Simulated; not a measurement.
# B2P3 at 2 levels of theory: results, times and hardware

The system is a crystal of composition B2P3. A run at the r²SCAN level (10 atoms, 12×12×12 k mesh) took 63 s, on 1 thread of an Intel Xeon Platinum 8488C (Sapphire Rapids). Every run below took under five minutes.

Starting cell: 5 atoms, space group R-3m, edges of 6.444 Å, angles of 34.7°, 15.51 Å³ per atom. Relaxation of cell and atoms, run with an electronic-structure code. Further output: fields on a grid. Settings: plane waves to 420 eV with PAW; a 12×12×12 k mesh; no spin polarisation. PBE took 46 s on 1 thread of an AMD EPYC 9R45 (Zen 5). Result: relaxed volume 15.61 Å³/atom, no gap.

Another cell: 10 atoms, space group R-3m, edges of 14.588 Å, angles of 12.7°, 13.07 Å³ per atom. Single point with forces and stress, computed with an electronic-structure code. Settings: plane waves to 500 eV with PAW; a 12×12×12 k mesh; no spin polarisation. r²SCAN took 63 s on 1 thread of an Intel Xeon Platinum 8488C (Sapphire Rapids). Result: no gap, pressure −1.1 GPa, largest force 0.245 eV/Å.

The r²SCAN run was launched with `dft run input.yaml --threads 1 --pin off --max-ram 2560MiB --backend cpu --events-out ev --progress --plain --runs-dir out`.

Each time is the wall time of a single run on a shared host, where other jobs can slow it. The program was a development build of December 2026, and later builds may differ in speed. Results belong to these settings; their convergence is not shown here.
